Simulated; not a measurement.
# Hf15Si17O64 at 3 levels of theory: results, times and hardware

The system is a supercell of composition Hf15Si17O64 with a charge of −1 per cell. A run at the HSE06 level (96 atoms, 1×1×1 k mesh) needed 56 s, on one NVIDIA H100 GPU and 4 threads of an AMD EPYC 7R13 (Zen 3), building on an earlier run.

Cell: 96 atoms, edges of 11.159 Å, angles of 106.9°, 106.9° and 114.8°, 11.07 Å³ per atom. Single points with forces, run with an electronic-structure code. Settings: spin-polarised; total moment held. Each one ran with one NVIDIA H100 GPU and 4 threads of an AMD EPYC 7R13 (Zen 3).

| Method | Basis | k mesh | Gap (eV) | Largest force (eV/Å) | Net moment (μB) | Wall time | Notes |
| --- | --- | --- | --- | --- | --- | --- | --- |
| PBE | PAW (an earlier set), 420 eV | 2×2×2 shifted | 1.32 | 0.031 | 1.00 | 27 s | started from an earlier run; also populations, field gradients and analysis of states |
| r²SCAN | PAW (an earlier set), 500 eV | 1×1×1 | 2.33 | 0.650 | 1.00 | 5.7 s |  |
| HSE06 | PAW (an earlier set), 420 eV | 1×1×1 | 2.80 | 0.686 | 1.00 | 56 s | started from an earlier run; also populations, field gradients and analysis of states |

No ratio to PBE is drawn for r²SCAN or HSE06, since the runs differ in settings.

Each time is the wall time of a single run on a shared host, where other jobs can slow it. Other jobs may have used the GPU too. The program was a development build of December 2026, and later builds may differ in speed. With spin, its times can include a search for a lower state. Gaps lie between the cell's highest filled and lowest empty level on the k mesh. The 1×1×1 mesh is coarse, and a denser one would cost more. The results hold for the settings shown, and need not be converged.
